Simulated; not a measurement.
# The cost of calculations on CH6AlNSi

CH6AlNSi (SMILES C[SiH]1[NH][AlH]1) has 10 atoms, and is taken here as neutral and with spin multiplicity 1. A run at the CCSD(T)/def2-TZVPP level (230 basis functions) finished in 74 s, on 2 threads of an Arm Neoverse V2.

Neighbour distances include: Al–Si 2.30 Å, Si–N 1.76 Å, Si–C 1.87 Å, Al–N 1.78 Å. Single points, run with an electronic-structure code. Hardware for each run: 2 threads of an Arm Neoverse V2.

| Method | Basis | Energy (hartree) | Correlation energy (hartree) | HOMO–LUMO gap (eV) | Dipole (D) | Wall time | Notes |
| --- | --- | --- | --- | --- | --- | --- | --- |
| LDA | def2-TZVPP (230 functions) | −625.40353 | – | 3.40 | – | 1.4 s |  |
| BLYP-D4 | def2-TZVPP (230 functions) | −628.43135 | – | 3.53 | – | 2.8 s |  |
| B97M-V | def2-TZVPP (230 functions) | −628.32400 | – | 3.88 | – | 12 s |  |
| r²SCAN-D4 | def2-TZVPP (230 functions) | −628.35219 | – | 3.97 | 0.82 | 5.5 s | also forces |
| HSE06-D4 | def2-TZVPP (230 functions) | −628.09537 | – | 4.48 | – | 3.6 s |  |
| PBE0-D4 | def2-TZVPP (230 functions) | −628.11387 | – | 5.24 | – | 3.1 s |  |
| ωB97X-V | def2-TZVPP (230 functions) | −628.34229 | – | 9.29 | – | 10 s |  |
| B2PLYP | def2-TZVPP (230 functions) | −628.13781 | – | – | – | 6.0 s | 12 frozen orbitals |
| MP2 | def2-QZVPP (434 functions) | −627.37154 | −0.62507 | – | – | 22 s | 12 frozen orbitals |
| RPA@PBE | def2-TZVPP (230 functions) | −627.68796 | −1.01308 | – | – | 6.0 s | 12 frozen orbitals |
| CCSD(T) | def2-TZVPP (230 functions) | −627.37765 | −0.65190 | – | – | 74 s | 12 frozen orbitals |

On like hardware and at like settings, B2PLYP/def2-TZVPP took about 4.1 times as long as LDA/def2-TZVPP, RPA@PBE/def2-TZVPP about 4.1 times and CCSD(T)/def2-TZVPP about 51 times. No ratio to LDA/def2-TZVPP is drawn for r²SCAN-D4/def2-TZVPP or MP2/def2-QZVPP, since the runs differ in settings.

The CCSD(T)/def2-TZVPP run was launched with `dft run in.yaml --threads 2 --pin off --events-out ev --progress --plain --max-ram 4352MiB`.

Times are wall-clock times, each measured once on a shared host, where other jobs can slow it. The times of the program are those of a development build of December 2026. Unless noted, its times include a search for a lower state from other starts. Results belong to these settings; their convergence is not shown here.
